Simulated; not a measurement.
# What PBEsol and HSE06 cost for Mg4GeSi

The system is a periodic cell of composition Mg4GeSi. A run at the HSE06 level (96 atoms, 1×1×1 shifted k mesh) needed 49 s, on one NVIDIA GB200 GPU and 8 threads of an Arm Neoverse V2. Every run below took under a minute.

Cell: 96 atoms, space group P4/nmm, edges of 12.687 Å, angles of 90°, 21.27 Å³ per atom. Single point with forces, populations and analysis of states, computed with an electronic-structure code. Settings: plane waves to 420 eV with PAW; a 1×1×1 shifted k mesh; no spin polarisation; symmetry off. HSE06 took 49 s on one NVIDIA GB200 GPU and 8 threads of an Arm Neoverse V2. Result: gap 1.07 eV, largest force 0.021 eV/Å.

Starting cell: 96 atoms, space group P1, edges of 12.688 Å, angles of 90°, 21.28 Å³ per atom. Relaxation of the atoms and part of the cell, computed with an electronic-structure code. Further output: populations. Settings: plane waves to 420 eV with PAW; a 1×1×1 shifted k mesh; no spin polarisation; symmetry off. PBEsol took 5.6 s on one NVIDIA GB200 GPU and 8 threads of an Arm Neoverse V2. Result: relaxed volume 21.27 Å³/atom, gap 0.57 eV.

The HSE06 run was launched with `dft run in.yaml --threads 8 --pin off --max-ram 118750MiB --runs-dir r --events-out ev --progress --plain --backend cuda --devices 0, --max-vram 170GiB`.

Each time is the wall time of a single run on a host shared with other jobs, which makes it rough. Other jobs may have used the GPU too. The times of the program are those of a development build of December 2026. Gaps are read on the k mesh, which can miss the band edges. The results hold for the settings shown, and need not be converged.
